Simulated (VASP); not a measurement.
# The cost of calculations on CmTl

The system is a crystal of composition CmTl. A run at the r²SCAN level (2 atoms, 10×10×10 k mesh) needed 11 min in VASP, with 1 MPI rank on an Intel Xeon.

Cell: 2 atoms, space group Pm-3m, edges of 3.865 Å, angles of 90°, 28.88 Å³ per atom. Single points, computed with VASP 6.6.1. Settings: a 10×10×10 k mesh.

| Method | Basis | Gap (eV) | Pressure (GPa) | Net moment (μB) | Wall time | Hardware | Notes |
| --- | --- | --- | --- | --- | --- | --- | --- |
| PBE | PAW (Cm, Tl_d), 500 eV | none | −4.4 | – | 55 s | 1 MPI rank, AMD EPYC (Zen 5) | no spin polarisation |
| r²SCAN | PAW (Cm, Tl_d), 800 eV | none | −1.3 | 7.37 | 11 min | 1 MPI rank, Intel Xeon | spin-polarised; also populations |

No cost ratio is given, since the runs differ in hardware and settings. The time of r²SCAN includes a first step with PBE, which took 4.6 min.

Each step of the r²SCAN run was launched with `mpirun -np 1 vasp_std > vasp.out`.

Each time is the wall time of a single run on a host shared with other jobs, which makes it rough. Some runs may not have reached the lowest state. The results hold for the settings shown, and need not be converged.
